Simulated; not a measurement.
Timings for Mo18AsS34: PBE, HSE06 and more

The system is a supercell of composition Mo18AsS34 with a charge of +1 per cell. A run at the HSE06 level (53 atoms, 1×1×1 shifted k mesh) finished in 17 s, on one NVIDIA H100 GPU and 2 threads of an AMD EPYC 7R13 (Zen 3), building on an earlier run.

Cell: 53 atoms, edges of 9.367, 9.367 and 12.083 Å, angles of 90°, 90° and 120°, 17.32 Å³ per atom. Single points with forces, run with an electronic-structure code. Settings: a 1×1×1 shifted k mesh; no spin polarisation. Each one ran with one NVIDIA H100 GPU and 2 threads of an AMD EPYC 7R13 (Zen 3).

Method  Basis                         Gap (eV)  Largest force (eV/Å)  Wall time  Notes
PBE     PAW (an earlier set), 550 eV  0.28      0.029                 4.4 s
r²SCAN  PAW (an earlier set), 500 eV  0.29      0.465                 5.7 s
HSE06   PAW (an earlier set), 420 eV  –         0.848                 17 s       started from an earlier run; also populations and analysis of states

No ratio to PBE is drawn for r²SCAN or HSE06, since the runs differ in settings. At one k point in this cell, the results of HSE06 may be off.

Times are wall-clock times, each measured once on a shared host, where other jobs can slow it. Other jobs may have used the GPU too. The program was a development build of December 2026, and later builds may differ in speed. Gaps lie between the cell's highest filled and lowest empty level on the k mesh. The 1×1×1 mesh is coarse, and a denser one would cost more. Results belong to these settings; their convergence is not shown here.
